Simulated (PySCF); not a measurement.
# What BHandHLYP and PBE0 cost for C8H13N

C8H13N (SMILES C=CC1CCC12CC2N) has 22 atoms, and is taken here as neutral and with spin multiplicity 1. An NMR calculation at the PBE0/pcSseg-1 level (218 basis functions) needed 44 s in PySCF, on 1 thread of an Arm Neoverse V1. Every run below took under a minute.

Neighbour distances: C–N 1.43 Å, C–C 1.32 to 1.55 Å, N–H 1.01 Å, C–H 1.08 to 1.09 Å. NMR calculation, run with PySCF 2.14.0 (with in-house routines). Settings: pcSseg-1 (218 functions); density fitting. PBE0 took 44 s on 1 thread of an Arm Neoverse V1. Result: mean C shielding 127.7 ppm, mean H shielding 29.19 ppm, HOMO–LUMO gap 6.01 eV.

Another geometry was used too. Neighbour distances: C–N 1.44 Å, C–C 1.32 to 1.55 Å, N–H 1.01 Å, C–H 1.08 to 1.10 Å. NMR calculation, run with PySCF 2.14.0 (with in-house routines). Settings: pcSseg-1 (218 functions); density fitting; continuum solvent, chloroform. BHandHLYP took 45 s on 1 thread of an Arm Neoverse V1. Result: mean C shielding 129.6 ppm, mean H shielding 29.38 ppm, HOMO–LUMO gap 9.03 eV.

Times are wall-clock times, each measured once on a host shared with other jobs, which makes it rough. The results hold for the settings shown, and need not be converged.
